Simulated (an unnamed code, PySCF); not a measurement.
# How long does CCSD(T) take for C5H9OPSi?

C5H9OPSi (SMILES Cc1coc([SiH2]P)c1) has 17 atoms, and is taken here as neutral and with spin multiplicity 1. A run at the CCSD(T)/def2-SVP level (165 basis functions) finished in 61 s in the unnamed code, on 4 threads of an Arm Neoverse V1.

Neighbour distances include: Si–P 2.27 Å, Si–C 1.86 Å, C–O 1.35 to 1.37 Å, C–C 1.37 to 1.49 Å. Single points, computed with the unnamed code. Each one ran with 4 threads of an Arm Neoverse V1.
- MP2 (def2-TZVPP, 396 functions; 16 frozen orbitals): 18 s; energy −900.53386 hartree, correlation energy −1.31853 hartree
- CCSD(T) (def2-SVP, 165 functions; 16 frozen orbitals): 61 s; energy −899.87676 hartree, correlation energy −1.18347 hartree

No cost ratio is given, since the runs differ in settings.

Another geometry was used too. Neighbour distances include: Si–P 2.24 Å, Si–C 1.87 Å, C–O 1.34 to 1.36 Å, C–C 1.37 to 1.49 Å. NMR calculation with field gradients, computed with PySCF 2.14.0 (with in-house routines). Settings: pcSseg-1 (195 functions); density fitting; PBE0. Result: mean C shielding 71.2 ppm, mean H shielding 27.96 ppm, HOMO–LUMO gap 6.39 eV.

Neighbour distances include: Si–P 2.24 Å, Si–C 1.87 Å, C–O 1.34 to 1.36 Å, C–C 1.37 to 1.49 Å. Single point, run with the unnamed code. Settings: def2-SVP (165 functions); no search from other starts. r²SCAN-D4 took 3.0 s on 4 threads of an Arm Neoverse V1. Result: energy −901.39926 hartree.

The CCSD(T)/def2-SVP run was launched with `dft run input.yaml --threads 4 --pin off --max-ram 7830MiB --events-out events.jsonl --progress --plain --runs-dir runs`.

Each time is the wall time of a single run on a shared host, where other jobs can slow it. The unnamed code was a development build of December 2026, and later builds may differ in speed. Unless noted, its times include a search for a lower state from other starts. Results belong to these settings; their convergence is not shown here.
